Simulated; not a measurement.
# How long does CCSD(T) take for H2TeS?

H2TeS has 4 atoms, and is taken here as neutral and with spin multiplicity 1. A run at the CCSD(T)/def2-TZVPP level (120 basis functions) needed 4.1 s, on 2 threads of an Arm Neoverse V2.

Neighbour distances: Te–S 2.40 Å, S–H 1.36 Å. Single points, run with an electronic-structure code. Settings: def2-TZVPP (120 functions); core potential. Each run used 2 threads of an Arm Neoverse V2.

| Method | Energy (hartree) | Correlation energy (hartree) | HOMO–LUMO gap (eV) | Wall time | Notes |
| --- | --- | --- | --- | --- | --- |
| PBE-D4 | −667.22894 | – | – | 0.70 s |  |
| r²SCAN-D4 | −667.48035 | – | – | 1.7 s |  |
| B3LYP-D4 | −667.51993 | – | – | 0.95 s |  |
| PBE0-D4 | −667.27781 | – | 3.80 | 0.95 s |  |
| ωB97M-V | −667.34685 | – | – | 3.7 s |  |
| CCSD(T) | −666.34557 | −0.66154 | – | 4.1 s | 9 frozen orbitals |

On like hardware and at like settings, ωB97M-V took about 2.2 times as long as r²SCAN-D4, and CCSD(T) about 2.4 times. No ratio to r²SCAN-D4 is drawn for B3LYP-D4 or PBE0-D4, because of a very short run.

The CCSD(T) run was launched with `dft run in.yaml --threads 2 --pin off --events-out ev --progress --plain --max-ram 4352MiB`.

Times are wall-clock times, each measured once on a host shared with other jobs, which makes it rough. The program was a development build of December 2026, and later builds may differ in speed. Unless noted, its times include a search for a lower state from other starts. Results belong to these settings; their convergence is not shown here.
